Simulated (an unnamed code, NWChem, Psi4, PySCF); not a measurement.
# How long does CCSDT(Q) take for KLi?

KLi (SMILES [Li][K]) has 2 atoms, and is taken here as neutral and with spin multiplicity 3, which need not be its ground state. A run at the CCSDT(Q)/def2-TZVP level (47 basis functions) took 49 s in the unnamed code, on 1 thread of an Intel Xeon Platinum 8488C (Sapphire Rapids).

Neighbour distances: K–Li 3.27 Å. Single points, computed with the unnamed code. Settings: unrestricted.

| Method | Basis | Energy (hartree) | Correlation energy (hartree) | Wall time | Hardware | Notes |
| --- | --- | --- | --- | --- | --- | --- |
| BLYP | def2-TZVP (47 functions) | −607.38042 | – | 10 s | 1 thread, Intel Xeon Platinum 8488C (Sapphire Rapids) |  |
| PBE | def2-TZVP (47 functions) | −607.14647 | – | 7.8 s | 1 thread, Intel Xeon Platinum 8488C (Sapphire Rapids) |  |
| r²SCAN | def2-TZVP (47 functions) | −607.34446 | – | 23 s | 1 thread, Intel Xeon Platinum 8488C (Sapphire Rapids) |  |
| HF | def2-TZVP (47 functions) | −606.57074 | – | 2.1 s | 1 thread, Intel Xeon Platinum 8488C (Sapphire Rapids) |  |
| B3LYP | def2-TZVP (47 functions) | −607.40847 | – | 17 s | 1 thread, Intel Xeon Platinum 8488C (Sapphire Rapids) |  |
| PBE0 | def2-TZVP (47 functions) | −607.19808 | – | 11 s | 1 thread, Intel Xeon Platinum 8488C (Sapphire Rapids) |  |
| ωB97M-V | def2-TZVP (47 functions) | −607.34016 | – | 89 s | 1 thread, Intel Xeon Platinum 8488C (Sapphire Rapids) |  |
| PBE-QIDH | def2-TZVP (47 functions) | −607.10023 | – | 14 s | 1 thread, Intel Xeon Platinum 8488C (Sapphire Rapids) | 5 frozen orbitals |
| MP2 | def2-TZVP (47 functions) | −606.76343 | −0.19270 | 1.9 s | 1 thread, Intel Xeon Platinum 8488C (Sapphire Rapids) | 5 frozen orbitals |
| RPA@PBE | def2-TZVP (47 functions) | −606.90705 | −0.34370 | 13 s | 1 thread, Intel Xeon Platinum 8488C (Sapphire Rapids) | 5 frozen orbitals |
| CCSD(T) | def2-TZVP (47 functions) | −606.78304 | −0.21230 | 3.3 s | 1 thread, Intel Xeon Platinum 8488C (Sapphire Rapids) | 5 frozen orbitals |
| CCSDT | def2-TZVP (47 functions) | −606.78322 | −0.21248 | 28 s | 1 thread, Intel Xeon Platinum 8488C (Sapphire Rapids) | 5 frozen orbitals |
| CCSDT(Q) | def2-TZVP (47 functions) | −606.78346 | −0.21272 | 49 s | 1 thread, Intel Xeon Platinum 8488C (Sapphire Rapids) | 5 frozen orbitals |
| CCSDTQ | STO-3G (18 functions) | −600.42516 | −0.01686 | 61 s | 1 thread, Arm Neoverse V1 | 5 frozen orbitals |
| full CI | STO-3G (18 functions) | −600.42516 | – | 6.3 s | 1 thread, Arm Neoverse V1 | 5 frozen orbitals |

No ratio to PBE/def2-TZVP is drawn for the higher levels, because of different hardware or settings or searches for a lower state. CCSDT(Q)/def2-TZVP lies 0.42 millihartree below CCSD(T)/def2-TZVP.

The geometry is the same as above. Single points, computed with Psi4 1.11. Settings: def2-TZVP (47 functions); unrestricted. Each run used 1 thread of an Intel Xeon Platinum 8259CL (Cascade Lake).

| Method | Energy (hartree) | Correlation energy (hartree) | Dipole (D) | Notes |
| --- | --- | --- | --- | --- |
| SVWN5 | −605.51947 | – | 0.80 |  |
| TPSS | −607.40639 | – | 0.69 |  |
| HF | −606.57074 | – | 0.86 |  |
| ωB97M-V | −607.34015 | – | 0.12 |  |
| DSD-PBEP86 | −607.00209 | – | – | 5 frozen orbitals; density fitting for correlation |
| MP2 | −606.76343 | −0.19270 | – | 5 frozen orbitals |
| MP3 | −606.77981 | −0.20907 | – | 5 frozen orbitals |
| CCSD(T) | −606.78304 | −0.21230 | – | 5 frozen orbitals |

MP2 gives 91 % of the correlation energy of CCSD(T).

The geometry is the same as above. Single points, computed with NWChem 7.3.0. Settings: def2-TZVP (47 functions); unrestricted. Hardware for each run: 1 thread of an Intel Xeon Platinum 8488C (Sapphire Rapids).

| Method | Energy (hartree) | Correlation energy (hartree) | Dipole (D) | Notes |
| --- | --- | --- | --- | --- |
| PBE | −607.14647 | – | 0.82 |  |
| r²SCAN | −607.34446 | – | – |  |
| HF | −606.57074 | – | 0.86 |  |
| PBE0 | −607.19808 | – | 0.63 |  |
| B2PLYP | −607.22771 | – | – | 5 frozen orbitals |
| MP2 | −606.76343 | −0.19270 | – | 5 frozen orbitals |
| MP3 | −606.77981 | −0.20907 | – | 5 frozen orbitals |
| CCSD(T) | −606.78304 | −0.21230 | – | 5 frozen orbitals |

MP2 gives 91 % of the correlation energy of CCSD(T).

The geometry is the same as above. Single points, computed with PySCF 2.14.0. Settings: def2-TZVP (47 functions); unrestricted. Hardware for each run: 1 thread of an AMD EPYC 9R45 (Zen 5).

| Method | Energy (hartree) | Correlation energy (hartree) | Dipole (D) | Notes |
| --- | --- | --- | --- | --- |
| PBE | −607.14647 | – | 0.82 |  |
| r²SCAN | −607.34446 | – | 0.68 |  |
| B3LYP | −607.40847 | – | 0.54 |  |
| B2PLYP | −607.22771 | – | – | 5 frozen orbitals |
| CCSD(T) | −606.78304 | −0.21230 | – | 5 frozen orbitals |

No ratio to PBE is drawn for the higher levels, because of a very short run.

The CCSDT(Q)/def2-TZVP run was launched with `dft run run.yaml --threads 1 --pin off --max-ram 3480MiB --events-out events.jsonl --progress --plain --runs-dir runs`.

Each time is the wall time of a single run on a shared host, where other jobs can slow it. The unnamed code was a development build of December 2026, and later builds may differ in speed. Unless noted, its times include a search for a lower state from other starts. Results belong to these settings; their convergence is not shown here.
